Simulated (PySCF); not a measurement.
# Timings for C2H7NSi3: PBE, B3LYP and more

C2H7NSi3 (SMILES N#C[SiH]1C[SiH2][SiH2]1) has 13 atoms, and is taken here as neutral and with spin multiplicity 1. An NMR calculation at the B3LYP/pcSseg-1 level (158 basis functions) took 17 s in PySCF, on 1 thread of an Arm Neoverse V1. Every run below took under a minute.

Neighbour distances include: Si–Si 2.35 to 2.36 Å, Si–C 1.86 to 1.91 Å, C–N 1.16 Å, Si–H 1.49 to 1.50 Å. NMR calculations, computed with PySCF 2.14.0 (with in-house routines). Settings: pcSseg-1 (158 functions); density fitting. Each run used 1 thread of an Arm Neoverse V1.

| Method | Mean C shielding (ppm) | Mean H shielding (ppm) | HOMO–LUMO gap (eV) | Wall time |
| --- | --- | --- | --- | --- |
| B97-D | 120.8 | 28.03 | 4.99 | 23 s |
| PBE | 120.0 | 27.65 | 4.89 | 24 s |
| B3LYP | 117.8 | 28.05 | 6.42 | 17 s |
| B97-2 | 123.4 | 28.04 | 6.51 | 16 s |
| PBE0 | 122.7 | 27.86 | 6.75 | 17 s |

At the same numerical settings on the same kind of machine, PBE0 took about 0.73 times as long as B97-D. A ratio under one can come from fewer iterations or a quieter host.

Times are wall-clock times, each measured once on a shared host, where other jobs can slow it. The results hold for the settings shown, and need not be converged.
